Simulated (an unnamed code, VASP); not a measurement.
# Ti23O49: results and run times by method

The system is a supercell of composition Ti23O49. A run at the HSE06 level (72 atoms, 1×1×1 shifted k mesh) needed 16 s in the unnamed code, on one NVIDIA GB200 GPU and 8 threads of an Arm Neoverse V2.

Cell: 72 atoms, edges of 9.183, 9.183 and 8.817 Å, angles of 90°, 10.33 Å³ per atom. Single point with forces, populations and analysis of states, run with the unnamed code. Settings: plane waves to 420 eV with PAW; a 1×1×1 shifted k mesh; no spin polarisation; symmetry off. HSE06 took 16 s on one NVIDIA GB200 GPU and 8 threads of an Arm Neoverse V2. Result: gap 0.78 eV, largest force 2.099 eV/Å.

The forces show that the atoms are well away from equilibrium.

The cell is the same as above. Single point with forces and stress, computed with VASP 6.6.1. Settings: plane waves to 520 eV with PAW (O, Ti_sv); a 1×1×1 shifted k mesh; no spin polarisation; symmetry off; PBEsol. Result: gap 0.27 eV, pressure 2.9 GPa, largest force 0.621 eV/Å.

The forces show that the atoms are well away from equilibrium.

The HSE06 run was launched with `dft run in.yaml --threads 8 --pin off --max-ram 118750MiB --runs-dir r --events-out ev --progress --plain --backend cuda --devices 0, --max-vram 170GiB`.

Each time is the wall time of a single run on a shared host, where other jobs can slow it. Other jobs may have used the GPU too. The unnamed code was a development build of December 2026, and later builds may differ in speed. Gaps lie between the cell's highest filled and lowest empty level on the k mesh. The 1×1×1 mesh is coarse, and a denser one would cost more. The results hold for the settings shown, and need not be converged.
